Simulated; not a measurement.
# How long does r²SCAN take for CH2FLiOTe?

CH2FLiOTe has 7 atoms, and is taken here as neutral and with spin multiplicity 1. A run at the r²SCAN-D4/def2-SVP level (87 basis functions) needed 6.3 s, on 1 thread of an Intel Xeon at 2.5 GHz (Skylake/Cascade Lake). Every run below took under ten seconds.

Neighbour distances include: C–Te 2.05 Å, C–O 1.22 Å, Li–F 1.57 Å, Li–O 1.82 Å. Single points, run with an electronic-structure code. Hardware for each run: 1 thread of an Intel Xeon at 2.5 GHz (Skylake/Cascade Lake).

| Method | Basis | Energy (hartree) | Wall time | Notes |
| --- | --- | --- | --- | --- |
| r²SCAN-D4 | def2-SVP (87 functions) | −489.78219 | 6.3 s | no search from other starts; core potential |
| HF | STO-3G (49 functions) | −6764.90306 | 3.6 s |  |

No cost ratio is given, since the runs differ in settings.

The r²SCAN-D4/def2-SVP run was launched with `dft run input.yaml --threads 1 --pin off --max-ram 2610MiB --events-out events.jsonl --progress --plain --runs-dir runs`.

Times are wall-clock times, each measured once on a shared host, where other jobs can slow it. The times of the program are those of a development build of December 2026. Unless noted, its times include a search for a lower state from other starts. The results hold for the settings shown, and need not be converged.
